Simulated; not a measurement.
# SnGeSiH5F: results and run times by method

SnGeSiH5F has 9 atoms, and is taken here as neutral and with spin multiplicity 1. A run at the r²SCAN-D4/def2-SVP level (115 basis functions) needed 1.4 s, on 2 threads of an Intel Xeon 6975P-C (Granite Rapids). Every run below took under ten seconds.

Neighbour distances: Sn–Si 2.73 Å, Ge–F 1.79 Å, Si–H 1.49 to 1.50 Å. No bond of normal length joins its 5 pieces, which come within 2.14 Å. Single points, computed with an electronic-structure code. Each run used 2 threads of an Intel Xeon 6975P-C (Granite Rapids).
- r²SCAN-D4 (def2-SVP, 115 functions; no search from other starts; core potential): 1.4 s; energy −2683.04369 hartree, HOMO–LUMO gap 0.76 eV
- HF (STO-3G, 64 functions): 0.96 s; energy −8401.16794 hartree

No cost ratio is given, since the runs differ in settings.

The r²SCAN-D4/def2-SVP run was launched with `dft run input.yaml --threads 2 --pin off --max-ram 4350MiB --events-out events.jsonl --progress --plain --runs-dir runs`.

Each time is the wall time of a single run on a host shared with other jobs, which makes it rough. The program was a development build of December 2026, and later builds may differ in speed. Unless noted, its times include a search for a lower state from other starts. The results hold for the settings shown, and need not be converged.
